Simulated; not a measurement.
How long does CCSD(T) take for GeF2?

GeF2 has 3 atoms, and is taken here with a charge of −1 and with spin multiplicity 4, which need not be its ground state. A run at the CCSD(T)/def2-TZVPPD level (134 basis functions) took 19 s, on 4 threads of an Arm Neoverse V1, building on an earlier run. Every run below took under a minute.

Neighbour distances: Ge–F 1.89 Å. Single points, computed with an electronic-structure code. Settings: unrestricted; no search from other starts. Each run used 4 threads of an Arm Neoverse V1.

Method      Basis                        Energy (hartree)  Correlation energy (hartree)  Wall time  Notes
LDA         def2-TZVPD (134 functions)   −2272.28612       –                             0.75 s     started from an earlier run
PBE-D4      def2-TZVPD (134 functions)   −2276.21993       –                             1.2 s      started from an earlier run
B97M-V      def2-TZVPD (134 functions)   −2276.23749       –                             4.7 s      started from an earlier run
r²SCAN-D4   def2-TZVPD (134 functions)   −2276.62653       –                             3.1 s      started from an earlier run
HF          STO-3G (28 functions)        −2247.39780       –                             0.15 s
HSE06-D4    def2-TZVPD (134 functions)   −2276.25254       –                             1.9 s      started from an earlier run
PBE0-D4     def2-TZVPD (134 functions)   −2276.25939       –                             1.8 s      started from an earlier run
r²SCANh-D4  def2-TZVPD (134 functions)   −2276.60490       –                             3.8 s      started from an earlier run
B2PLYP      def2-TZVPD (134 functions)   −2276.23668       –                             2.6 s      11 frozen orbitals; started from an earlier run
MP2         def2-TZVPD (134 functions)   −2274.99484       −0.72269                      1.2 s      11 frozen orbitals; started from an earlier run
RPA@PBE     def2-TZVPD (134 functions)   −2275.30775       −1.10987                      2.1 s      11 frozen orbitals; started from an earlier run
CCSD(T)     def2-TZVPPD (134 functions)  −2275.01610       −0.74396                      19 s       11 frozen orbitals; started from an earlier run

No ratio to PBE-D4/def2-TZVPD is drawn for the higher levels, because of different settings or a start from an earlier run. The highest filled level lies above zero in at least one run, where the extra charge is then held only by the finite basis.

The CCSD(T)/def2-TZVPPD run was launched with:
    dft run in.yaml --threads 4 --pin off --events-out ev --progress --plain --max-ram 3916MiB

Times are wall-clock times, each measured once on a shared host, where other jobs can slow it. The program was a development build of December 2026, and later builds may differ in speed. The results hold for the settings shown, and need not be converged.
